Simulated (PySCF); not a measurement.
# Timings for C12H26O: KT2 and B3LYP

C12H26O (SMILES CCC(C)CC(CC(C)CC)OC) has 39 atoms, and is taken here as neutral and with spin multiplicity 1. A run at the B3LYP/def2-SVP level (312 basis functions) took 58 s in PySCF, on 1 thread of an Arm Neoverse V1. Every run below took under five minutes.

Neighbour distances: C–O 1.40 to 1.42 Å, C–C 1.52 to 1.54 Å, C–H 1.09 to 1.10 Å. Single point, computed with PySCF 2.14.0 (with in-house routines). Settings: def2-SVP (312 functions); density fitting. B3LYP took 58 s on 1 thread of an Arm Neoverse V1. Result: energy −547.75916 hartree, HOMO–LUMO gap 8.03 eV, dipole 1.23 D.

The geometry is the same as above. NMR calculation, run with PySCF 2.14.0 (with in-house routines). Settings: 6-31G* (234 functions); density fitting. KT2 took 2.1 min on 1 thread of an Arm Neoverse V1. Result: mean C shielding 158.1 ppm, mean H shielding 30.76 ppm, HOMO–LUMO gap 6.79 eV.

Each time is the wall time of a single run on a host shared with other jobs, which makes it rough. Results belong to these settings; their convergence is not shown here.
